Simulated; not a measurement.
# AlGe2H5 at 2 levels of theory: results, times and hardware

AlGe2H5 has 8 atoms, and is taken here as neutral and with spin multiplicity 3, which need not be its ground state. A run at the r²SCAN-D4/def2-SVP level (107 basis functions) needed 2.0 s, on 2 threads of an Intel Xeon 6975P-C (Granite Rapids). Every run below took under ten seconds.

Neighbour distances: Ge–Ge 2.43 Å, Al–Ge 2.68 Å, Ge–H 1.63 to 1.85 Å, Al–H 1.55 to 1.86 Å. Single points, run with an electronic-structure code. Settings: unrestricted. Hardware for each run: 2 threads of an Intel Xeon 6975P-C (Granite Rapids).

| Method | Basis | Energy (hartree) | Wall time | Notes |
| --- | --- | --- | --- | --- |
| r²SCAN-D4 | def2-SVP (107 functions) | −4398.69548 | 2.0 s | no search from other starts |
| HF | STO-3G (50 functions) | −4345.22493 | 1.3 s |  |

No cost ratio is given, since the runs differ in settings.

The r²SCAN-D4/def2-SVP run was launched with `dft run input.yaml --threads 2 --pin off --max-ram 4350MiB --events-out events.jsonl --progress --plain --runs-dir runs`.

Times are wall-clock times, each measured once on a host shared with other jobs, which makes it rough. The program was a development build of December 2026, and later builds may differ in speed. Unless noted, its times include a search for a lower state from other starts. The results hold for the settings shown, and need not be converged.
